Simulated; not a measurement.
# C5H10FN at 3 levels of theory: results, times and hardware

C5H10FN (SMILES CC1NCCC1F) has 17 atoms, and is taken here as neutral and with spin multiplicity 1. A run at the CCSD(T)/def2-SVP level (148 basis functions) finished in 41 s, on 4 threads of an Arm Neoverse V1. Every run below took under a minute.

Neighbour distances include: C–F 1.40 Å, C–N 1.46 to 1.47 Å, C–C 1.52 to 1.54 Å, N–H 1.02 Å. Single points, run with an electronic-structure code. Each run used 4 threads of an Arm Neoverse V1.
- MP2 (def2-TZVPP, 357 functions; 7 frozen orbitals): 11 s; energy −350.48876 hartree, correlation energy −1.31131 hartree
- CCSD(T) (def2-SVP, 148 functions; 7 frozen orbitals): 41 s; energy −349.93014 hartree, correlation energy −1.15192 hartree

No ratio is drawn from the two times, since the runs differ in settings.

Another geometry was used too. Neighbour distances include: C–F 1.38 Å, C–N 1.45 to 1.46 Å, C–C 1.52 to 1.54 Å, N–H 1.01 Å. Single point, computed with an electronic-structure code. Settings: def2-SVP (148 functions); no search from other starts. r²SCAN-D4 took 2.0 s on 4 threads of an Arm Neoverse V1. Result: energy −350.68160 hartree.

The CCSD(T)/def2-SVP run was launched with `dft run input.yaml --threads 4 --pin off --max-ram 7830MiB --events-out events.jsonl --progress --plain --runs-dir runs`.

Each time is the wall time of a single run on a shared host, where other jobs can slow it. The program was a development build of December 2026, and later builds may differ in speed. Unless noted, its times include a search for a lower state from other starts. Results belong to these settings; their convergence is not shown here.
